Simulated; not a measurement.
# Timings for SnGe7: LDA, HSE06 and more

The system is a crystal of composition SnGe7. A relaxation of cell and atoms at the HSE06 level (8 atoms, 4×4×4 k mesh) finished in 2.5 min, on 8 threads of an AMD EPYC 7R43 (Zen 3). Every run below took under five minutes.

Starting cell: 8 atoms, space group P-43m, edges of 5.750 Å, angles of 90°, 23.76 Å³ per atom. Relaxations of cell and atoms, computed with an electronic-structure code. Settings: no spin polarisation.

| Method | Basis | k mesh | Relaxed volume (Å³/atom) | Gap (eV) | Wall time | Hardware |
| --- | --- | --- | --- | --- | --- | --- |
| LDA | PAW, 420 eV | 7×7×7 | 23.59 | none | 14 s | 4 threads, Intel Xeon 6975P-C (Granite Rapids) |
| PBEsol | PAW, 420 eV | 7×7×7 | 24.27 | none | 18 s | 4 threads, Intel Xeon 6975P-C (Granite Rapids) |
| r²SCAN | PAW, 500 eV | 6×6×6 shifted | 24.30 | 0.41 | 23 s | 4 threads, Intel Xeon Platinum 8375C (Ice Lake) |

No ratio to LDA is drawn for r²SCAN, since the runs differ in hardware and settings.

Starting cell: 8 atoms, space group P-43m, edges of 5.792 Å, angles of 90°, 24.29 Å³ per atom. Relaxation of cell and atoms, computed with an electronic-structure code. Settings: plane waves to 420 eV with PAW; a 4×4×4 k mesh; no spin polarisation. HSE06 took 2.5 min on 8 threads of an AMD EPYC 7R43 (Zen 3). Result: relaxed volume 24.36 Å³/atom, gap 0.14 eV.

The HSE06 run was launched with `dft run input.yaml --threads 8 --pin off --max-ram 24576MiB --backend cpu --events-out ev --progress --plain --runs-dir out`.

Times are wall-clock times, each measured once on a shared host, where other jobs can slow it. The program was a development build of December 2026, and later builds may differ in speed. Gaps are read on the k mesh, which can miss the band edges. Results belong to these settings; their convergence is not shown here.
